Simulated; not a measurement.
# The cost of calculations on C3H8OSeSi

C3H8OSeSi (SMILES C=CC[Se][SiH2]O) has 14 atoms, and is taken here as neutral and with spin multiplicity 1. A run at the r²SCAN-D4/def2-SVP level (146 basis functions) took 4.5 s, on 2 threads of an Intel Xeon at 2.7 GHz.

Neighbour distances include: Si–Se 2.29 Å, C–Se 2.00 Å, Si–O 1.62 Å, C–C 1.32 to 1.48 Å. Single points, run with an electronic-structure code. Each one ran with 2 threads of an Intel Xeon at 2.7 GHz.

| Method | Basis | Energy (hartree) | Wall time | Notes |
| --- | --- | --- | --- | --- |
| r²SCAN-D4 | def2-SVP (146 functions) | −2884.76548 | 4.5 s | no search from other starts |
| HF | STO-3G (55 functions) | −2849.87217 | 0.75 s |  |

No ratio is drawn from the two times, since the runs differ in settings.

The r²SCAN-D4/def2-SVP run was launched with `dft run input.yaml --threads 2 --pin off --max-ram 5220MiB --events-out events.jsonl --progress --plain --runs-dir runs`.

Each time is the wall time of a single run on a shared host, where other jobs can slow it. The times of the program are those of a development build of December 2026. Unless noted, its times include a search for a lower state from other starts. The results hold for the settings shown, and need not be converged.
